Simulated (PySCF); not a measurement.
C3H4Be: results and run times by method

C3H4Be has 8 atoms, and is taken here with a charge of +2 and with spin multiplicity 1. A run at the HSE06/def2-TZVP level (136 basis functions) took 5.2 s in PySCF, on 1 thread of an AMD EPYC 9R14 (Zen 4).

Neighbour distances: C–C 1.38 to 1.41 Å, Be–C 1.72 Å, C–H 1.10 to 1.11 Å. Single points, run with PySCF 2.14.0 (with in-house routines). Settings: def2-TZVP (136 functions); density fitting. Each run used 1 thread of an AMD EPYC 9R14 (Zen 4).

Method        Energy (hartree)  HOMO–LUMO gap (eV)  Wall time
LDA           −129.29494        2.98                3.8 s
BLYP-D3(BJ)   −130.57872        3.12                4.3 s
HF            −129.78284        9.93                0.56 s
HSE06         −130.45049        4.27                5.2 s
PBE0-D3(BJ)   −130.44221        5.05                1.9 s
ωB97X-D3(BJ)  −130.68439        9.47                2.0 s

On like hardware and at like settings, HSE06 took about 1.4 times as long as LDA. No ratio to LDA is drawn for PBE0-D3(BJ) or ωB97X-D3(BJ), because of a very short run.

Times are wall-clock times, each measured once on a host shared with other jobs, which makes it rough. The results hold for the settings shown, and need not be converged.
